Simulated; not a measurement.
# CHBI: results and run times by method

CHBI has 4 atoms, and is taken here as neutral and with spin multiplicity 2. A run at the CCSD(T)/def2-TZVPP level (126 basis functions) finished in 30 s, on 2 threads of an Intel Xeon 6975P-C (Granite Rapids).

Neighbour distances: C–I 2.15 Å, B–I 2.25 Å, C–H 1.20 Å. Single points, computed with an electronic-structure code. Settings: def2-TZVPP (126 functions); unrestricted; core potential. Hardware for each run: 2 threads of an Intel Xeon 6975P-C (Granite Rapids).
- PBE-D4: 1.8 s; energy −360.92088 hartree
- r²SCAN-D4: 13 s; energy −361.09224 hartree
- B3LYP-D4: 2.0 s; energy −361.11350 hartree
- PBE0-D4: 3.8 s; energy −360.94149 hartree
- ωB97M-V: 5.0 s; energy −360.95903 hartree
- CCSD(T) (6 frozen orbitals): 30 s; energy −360.28903 hartree, correlation energy −0.75139 hartree

No ratio to PBE-D4 is drawn for the higher levels, because of different settings or searches for a lower state. ⟨S²⟩ of the unrestricted determinant reaches 1.15, against 0.75 for a pure spin state. The T1 diagnostic reaches 0.057, so coupled cluster is less dependable here than usual.

The CCSD(T) run was launched with `dft run in.yaml --threads 2 --pin off --events-out ev --progress --plain --max-ram 4352MiB`.

Times are wall-clock times, each measured once on a shared host, where other jobs can slow it. The times of the program are those of a development build of December 2026. Unless noted, its times include a search for a lower state from other starts. Results belong to these settings; their convergence is not shown here.
